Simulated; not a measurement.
# Timings for WN2: PBE, CCSDT(Q) and more

WN2 has 3 atoms, and is taken here as neutral and with spin multiplicity 1. A run at the CCSDT(Q)/def2-TZVPP level (118 basis functions) needed 56 s, on one NVIDIA H100 GPU and 2 threads of an AMD EPYC 7R13 (Zen 3). Every run below took under five minutes.

Neighbour distances: W–N 1.88 Å, N–N 1.12 Å. Single points, run with an electronic-structure code. Settings: core potential.

| Method | Basis | Energy (hartree) | Correlation energy (hartree) | Wall time | Hardware | Notes |
| --- | --- | --- | --- | --- | --- | --- |
| LDA | def2-TZVPP (118 functions) | −175.49507 | – | 26 s | 1 × NVIDIA H100 + 2 threads, AMD EPYC 7R13 (Zen 3) | unrestricted |
| PBE | def2-TZVPP (118 functions) | −176.41456 | – | 33 s | 1 × NVIDIA H100 + 2 threads, AMD EPYC 7R13 (Zen 3) | unrestricted |
| r²SCAN | def2-TZVPP (118 functions) | −176.47099 | – | 33 s | 1 × NVIDIA H100 + 2 threads, AMD EPYC 7R13 (Zen 3) | unrestricted |
| HF | def2-TZVPP (118 functions) | −175.22434 | – | 47 s | 1 thread, AMD EPYC 7R13 (Zen 3) | unrestricted |
| B3LYP | def2-TZVPP (118 functions) | −176.51329 | – | 23 s | 1 × NVIDIA H100 + 2 threads, AMD EPYC 7R13 (Zen 3) | unrestricted |
| PBE0 | def2-TZVPP (118 functions) | −176.34927 | – | 18 s | 1 × NVIDIA H100 + 2 threads, AMD EPYC 7R13 (Zen 3) | unrestricted |
| ωB97M-V | def2-TZVPP (118 functions) | −176.35621 | – | 41 s | 1 × NVIDIA H100 + 2 threads, AMD EPYC 7R13 (Zen 3) | unrestricted |
| B2PLYP | def2-TZVPP (118 functions) | −176.21327 | – | 30 s | 1 × NVIDIA H100 + 2 threads, AMD EPYC 7R13 (Zen 3) | 6 frozen orbitals; unrestricted |
| MP2 | def2-SVPD (75 functions) | −175.50464 | −0.47897 | 8.0 s | 1 thread, Arm Neoverse V1 | 6 frozen orbitals |
| RPA@PBE | def2-TZVPP (118 functions) | −176.01071 | −0.85444 | 33 s | 1 × NVIDIA H100 + 2 threads, AMD EPYC 7R13 (Zen 3) | 6 frozen orbitals; unrestricted |
| CCSDT(Q) | def2-TZVPP (118 functions) | −175.77391 | −0.60913 | 56 s | 1 × NVIDIA H100 + 2 threads, AMD EPYC 7R13 (Zen 3) | 6 frozen orbitals |

No ratio to PBE/def2-TZVPP is drawn for the higher levels, because of different hardware or settings or searches for a lower state. ⟨S²⟩ of the unrestricted determinant reaches 2.86, against 0.00 for a pure spin state. The T1 diagnostic reaches 0.049, so coupled cluster is less dependable here than usual. A busy host probably lengthened several of these runs.

Another geometry was used too. Neighbour distances: W–N 1.89 Å, N–N 1.17 Å. The geometry need not be a minimum. Single points, computed with an electronic-structure code. Settings: def2-SVP (60 functions); core potential. Each run used 1 thread of an Arm Neoverse V1.

| Method | Energy (hartree) | Correlation energy (hartree) | Wall time | Notes |
| --- | --- | --- | --- | --- |
| BLYP | −176.33934 | – | 1.7 min | unrestricted |
| CCSD(T) | −175.51432 | −0.50627 | 50 s | 6 frozen orbitals |

No ratio is drawn from the two times, since the runs differ in settings. ⟨S²⟩ of the unrestricted determinant reaches 1.57, against 0.00 for a pure spin state.

The CCSDT(Q)/def2-TZVPP run was launched with `dft run in.yaml --threads 2 --pin off --events-out ev --progress --plain --max-ram 24576MiB --backend cuda --devices 0, --max-vram 18GiB`.

Times are wall-clock times, each measured once on a shared host, where other jobs can slow it. Other jobs may have used the GPU too. The program was a development build of December 2026, and later builds may differ in speed. Unless noted, its times include a search for a lower state from other starts. Results belong to these settings; their convergence is not shown here.
